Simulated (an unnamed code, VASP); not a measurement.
# Sr2PtSb2 at 2 levels of theory: results, times and hardware

The system is a crystal of composition Sr2PtSb2. A relaxation of cell and atoms at the r²SCAN+rVV10 level (10 atoms, 4×4×4 k mesh) took 3.3 min in the unnamed code, on 4 threads of an Arm Neoverse V2.

Starting cell: 10 atoms, space group C2/m, edges of 6.696, 6.773 and 8.485 Å, angles of 116.7°, 113.2° and 90°, 30.85 Å³ per atom. Relaxation of cell and atoms, run with the unnamed code. Settings: plane waves to 500 eV with PAW; a 4×4×4 k mesh; no spin polarisation. r²SCAN+rVV10 took 3.3 min on 4 threads of an Arm Neoverse V2. Result: relaxed volume 31.38 Å³/atom, no gap.

The cell is the same as at the start above. Single point with forces, stress and fields on a grid, run with VASP 6.6.1. Settings: plane waves to 500 eV with PAW (Pt, Sb, Sr_sv); a 4×4×4 k mesh; no spin polarisation; PBEsol with 1 MPI rank on an Intel Xeon. Result: no gap, pressure 0.1 GPa, largest force 0.014 eV/Å.

The r²SCAN+rVV10 run was launched with `dft run input.yaml --threads 4 --pin off --max-ram 4608MiB --backend cpu --events-out ev --progress --plain --runs-dir out`.

Each time is the wall time of a single run on a shared host, where other jobs can slow it. The times of the unnamed code are those of a development build of December 2026. Results belong to these settings; their convergence is not shown here.
